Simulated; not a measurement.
# How long does B3LYP take for C8H24O4Si4?

C8H24O4Si4 (SMILES C[Si]1(C)O[Si](C)(C)O[Si](C)(C)O[Si](C)(C)O1) has 40 atoms, and is taken here as neutral and with spin multiplicity 1. A geometry optimisation at the B3LYP-D3(BJ)/def2-TZVP level (664 basis functions) took 13 min, on 8 threads of an Arm Neoverse V2.

Neighbour distances at the start: Si–O 1.67 Å, Si–C 1.86 to 1.87 Å, C–H 1.10 Å. Geometry optimisations, computed with an electronic-structure code. Settings: def2-TZVP (664 functions).

| Method | Energy (hartree) | Wall time | Hardware |
| --- | --- | --- | --- |
| PBE-D3(BJ) | −1777.66898 | 2.9 min | 8 threads, Intel Xeon Platinum 8375C (Ice Lake) |
| HF | −1772.99237 | 24 min | 8 threads, Arm Neoverse V2 |
| B3LYP-D3(BJ) | −1779.19917 | 13 min | 8 threads, Arm Neoverse V2 |
| PBE0-D3(BJ) | −1777.85750 | 8.6 min | 8 threads, Intel Xeon Platinum 8488C (Sapphire Rapids) |

No ratio to PBE-D3(BJ) is drawn for B3LYP-D3(BJ) or PBE0-D3(BJ), since the runs differ in hardware.

The B3LYP-D3(BJ) run was launched with `dft run input.yaml --threads 8 --pin off --max-ram 20480MiB --backend cpu --events-out ev --progress --plain --runs-dir out`.

Times are wall-clock times, each measured once on a shared host, where other jobs can slow it. The program was a development build of December 2026, and later builds may differ in speed. Unless noted, its times include a search for a lower state from other starts. The results hold for the settings shown, and need not be converged.
